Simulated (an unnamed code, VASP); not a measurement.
The cost of calculations on Tl2O2

The system is a slab of composition Tl2O2. A run at the HSE06 level (4 atoms, 6×6×1 k mesh) needed 47 s in the unnamed code, on one NVIDIA H100 GPU and 2 threads of an AMD EPYC 7R13 (Zen 3).

Cell: 4 atoms, edges of 3.556, 3.556 and 32.870 Å, angles of 90°, 90° and 120°. Single points with forces, stress and bands on a path, computed with the unnamed code. Settings: no spin polarisation.

Method  Basis        k mesh   Gap (eV)  Largest force (eV/Å)  Wall time  Hardware
PBE     PAW, 420 eV  12×12×1  none      0.273                 18 s       2 threads, AMD EPYC 7R13 (Zen 3)
r²SCAN  PAW, 500 eV  12×12×1  0.11      0.004                 29 s       2 threads, AMD EPYC 7R13 (Zen 3)
HSE06   PAW, 420 eV  6×6×1    0.52      0.287                 47 s       1 × NVIDIA H100 + 2 threads, AMD EPYC 7R13 (Zen 3)
PBE0    PAW, 420 eV  6×6×1    1.15      0.300                 48 s       1 × NVIDIA H100 + 2 threads, AMD EPYC 7R13 (Zen 3)

No ratio to PBE is drawn for r²SCAN, HSE06 or PBE0, since the runs differ in hardware or settings.

The cell is the same as above. Single points with forces and stress, computed with VASP 6.6.1. Settings: a 6×6×1 k mesh; no spin polarisation.

Method  Basis                  Gap (eV)  Largest force (eV/Å)  Hardware                                           Notes
PBE     PAW (O, Tl_d), 520 eV  none      0.241                 1 MPI rank, Intel Xeon                             also fields on a grid
r²SCAN  PAW (O, Tl_d), 580 eV  0.11      0.037                 1 MPI rank, Intel Xeon
HSE06   PAW (O, Tl_d), 520 eV  0.51      0.249                 4 MPI ranks, Intel Xeon Platinum 8375C (Ice Lake)  also fields on a grid

HSE06 gives a gap of 0.51 eV where PBE gives none. r²SCAN and HSE06 include a first step with PBE.

The starting cell is the same as above. Relaxation of the atoms and part of the cell, computed with the unnamed code. Settings: plane waves to 420 eV with PAW; a 6×6×1 k mesh; no spin polarisation. HSE06 took 91 s on one NVIDIA H100 GPU and 2 threads of an AMD EPYC 7R13 (Zen 3). Result: gap 0.42 eV.

Another structure of this composition, at the start: 4 atoms, edges of 3.623, 3.623 and 32.870 Å, angles of 90°, 90° and 120°. Relaxations of the atoms and part of the cell, computed with the unnamed code. Settings: a 12×12×1 k mesh; no spin polarisation. Each run used one NVIDIA H100 GPU and 2 threads of an AMD EPYC 7R13 (Zen 3).

Method  Basis        Gap (eV)  Wall time  Notes
PBEsol  PAW, 420 eV  none      28 s       also fields on a grid
r²SCAN  PAW, 500 eV  0.11      15 s

No ratio is drawn from the two times, since the runs differ in settings.

Each step of the HSE06 (VASP) run was launched with:
    mpirun -np 4 vasp_std > vasp.out

Each time is the wall time of a single run on a shared host, where other jobs can slow it. Other jobs may have used the GPU too. The times of the unnamed code are those of a development build of December 2026. Gaps lie between the cell's highest filled and lowest empty level on the k mesh. The results hold for the settings shown, and need not be converged.
